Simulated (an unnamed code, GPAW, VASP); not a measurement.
# How long does G₀W₀@LDA take for AlCl?

The system is a crystal of composition AlCl. A run at the G₀W₀@LDA level (2 atoms, 4×4×4 k mesh) took 10 min in GPAW, on 1 thread of an Intel Xeon at 2.3 GHz.

Starting cell: 2 atoms, space group Fm-3m, edges of 4.029 Å, angles of 60°, 23.12 Å³ per atom. Relaxations of cell and atoms, computed with the unnamed code. Settings: no spin polarisation.

| Method | Basis | k mesh | Relaxed volume (Å³/atom) | Gap (eV) | Notes |
| --- | --- | --- | --- | --- | --- |
| PBE | PAW, 420 eV | 6×6×6 | 28.14 | 0.59 |  |
| r²SCAN | PAW, 500 eV | 8×8×8 | 28.30 | 0.72 |  |
| HF | PAW, 420 eV | 4×4×4 | 36.67 | 7.89 | also fields on a grid |
| B3LYP | PAW, 420 eV | 4×4×4 | 31.43 | 2.43 |  |
| HSE06 | PAW, 420 eV | 4×4×4 | 28.78 | 1.33 |  |
| PBE0 | PAW, 420 eV | 4×4×4 | 28.79 | 1.99 | also fields on a grid |

No ratio to PBE is drawn for the higher levels, since the runs differ in hardware and settings.

The cell is the same as at the start above. Single points, run with GPAW 26.7.0. Settings: no spin polarisation.

| Method | Basis | k mesh | Gap (eV) | Pressure (GPa) | Wall time | Hardware | Notes |
| --- | --- | --- | --- | --- | --- | --- | --- |
| PBE | PAW, 600 eV | 8×8×8 | 0.53 | 5.6 | 17 s | 1 thread, Intel Xeon Platinum 8375C (Ice Lake) | also stress |
| SCAN | PAW, 600 eV | 8×8×8 | 0.51 | 4.8 | 60 s | 1 thread, Intel Xeon Platinum 8375C (Ice Lake) | also stress |
| G₀W₀@LDA | PAW, 500 eV | 4×4×4 | 0.36 | – | 10 min | 1 thread, Intel Xeon at 2.3 GHz | screening to 200 eV, extrapolated; plasmon pole |

On like hardware and at like settings, SCAN took about 3.5 times as long as PBE. No ratio to PBE is drawn for G₀W₀@LDA, since the runs differ in hardware and settings. The 0.36 eV of G₀W₀@LDA is a quasiparticle gap; its starting point has 0.60 eV.

The starting cell is the same as above. Relaxations of cell and atoms, run with VASP 6.6.1. Settings: no spin polarisation.

| Method | Basis | k mesh | Relaxed volume (Å³/atom) | Gap (eV) |
| --- | --- | --- | --- | --- |
| PBE | PAW (Al, Cl), 600 eV | 8×8×8 | 28.23 | 0.61 |
| r²SCAN | PAW (Al, Cl), 600 eV | 8×8×8 | 28.22 | 0.72 |
| HF | PAW (Al, Cl), 500 eV | 4×4×4 | 33.63 | 9.43 |
| B3LYP | PAW (Al, Cl), 500 eV | 4×4×4 | 31.20 | 2.43 |

From PBE to r²SCAN the gap goes from 0.61 to 0.72 eV. HF and B3LYP include a first relaxation with PBE.

The G₀W₀@LDA run was launched with `OMP_NUM_THREADS=1 python run.py`.

Times are wall-clock times, each measured once on a shared host, where other jobs can slow it. The unnamed code was a development build of December 2026. Gaps are read on the k mesh, which can miss the band edges. Results belong to these settings; their convergence is not shown here.
